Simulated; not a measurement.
# HSeF at 10 levels of theory: results, times and hardware

HSeF has 3 atoms, and is taken here with a charge of +1 and with spin multiplicity 4, which need not be its ground state. A run at the CCSD(T)/def2-QZVPP level (176 basis functions) finished in 33 min, on 1 thread of an Arm Neoverse V1.

Neighbour distances: Se–F 2.02 Å, Se–H 1.47 Å. Single points, run with an electronic-structure code. Settings: def2-QZVPP (176 functions). Each one ran with 1 thread of an Arm Neoverse V1.

| Method | Energy (hartree) | Correlation energy (hartree) | Wall time | Notes |
| --- | --- | --- | --- | --- |
| BLYP | −2501.60754 | – | 13 s | unrestricted |
| PBE | −2501.11548 | – | 12 s | unrestricted |
| B97M-V | −2501.08430 | – | 43 s | unrestricted |
| r²SCAN | −2501.50979 | – | 16 s | unrestricted |
| HF | −2499.50477 | – | 34 s | unrestricted |
| B3LYP | −2501.59648 | – | 17 s | unrestricted |
| PBE0 | −2501.18062 | – | 19 s | unrestricted |
| ωB97M-V | −2501.39251 | – | 54 s | unrestricted |
| B2PLYP | −2501.09433 | – | 33 s | 15 frozen orbitals; unrestricted |
| CCSD(T) | −2499.89082 | −0.39858 | 33 min | 15 frozen orbitals; restricted open-shell |

No ratio to PBE is drawn for the higher levels, because of different settings or searches for a lower state.

The CCSD(T) run was launched with `dft run in.yaml --threads 1 --pin off --events-out ev --progress --plain --max-ram 2393MiB`.

Times are wall-clock times, each measured once on a shared host, where other jobs can slow it. The times of the program are those of a development build of December 2026. Unless noted, its times include a search for a lower state from other starts. Results belong to these settings; their convergence is not shown here.
